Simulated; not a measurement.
# PtTl2Cl6: results and run times by method

The system is a crystal of composition PtTl2Cl6. A relaxation of cell and atoms at the r²SCAN+rVV10 level (9 atoms, 6×6×6 k mesh) finished in 77 s, on 4 threads of an Arm Neoverse V2. Every run below took under five minutes.

Starting cell: 9 atoms, space group P-3m1, edges of 6.810, 6.810 and 6.079 Å, angles of 90°, 90° and 120°, 27.12 Å³ per atom. Relaxation of cell and atoms, run with an electronic-structure code. Settings: plane waves to 500 eV with PAW; a 6×6×6 k mesh; no spin polarisation. r²SCAN+rVV10 took 77 s on 4 threads of an Arm Neoverse V2. Result: relaxed volume 25.49 Å³/atom, gap 1.79 eV.

Starting cell: 9 atoms, space group P-3m1, edges of 7.086, 7.086 and 5.456 Å, angles of 90°, 90° and 120°, 26.36 Å³ per atom. Relaxation of cell and atoms, run with an electronic-structure code. Settings: plane waves to 420 eV with PAW; a 6×6×4 k mesh; no spin polarisation. PBEsol took 35 s on 4 threads of an Arm Neoverse V1. Result: relaxed volume 26.93 Å³/atom, gap 1.53 eV.

The r²SCAN+rVV10 run was launched with `dft run input.yaml --threads 4 --pin off --max-ram 4608MiB --backend cpu --events-out ev --progress --plain --runs-dir out`.

Each time is the wall time of a single run on a shared host, where other jobs can slow it. The program was a development build of December 2026, and later builds may differ in speed. Gaps are read on the k mesh, which can miss the band edges. The results hold for the settings shown, and need not be converged.
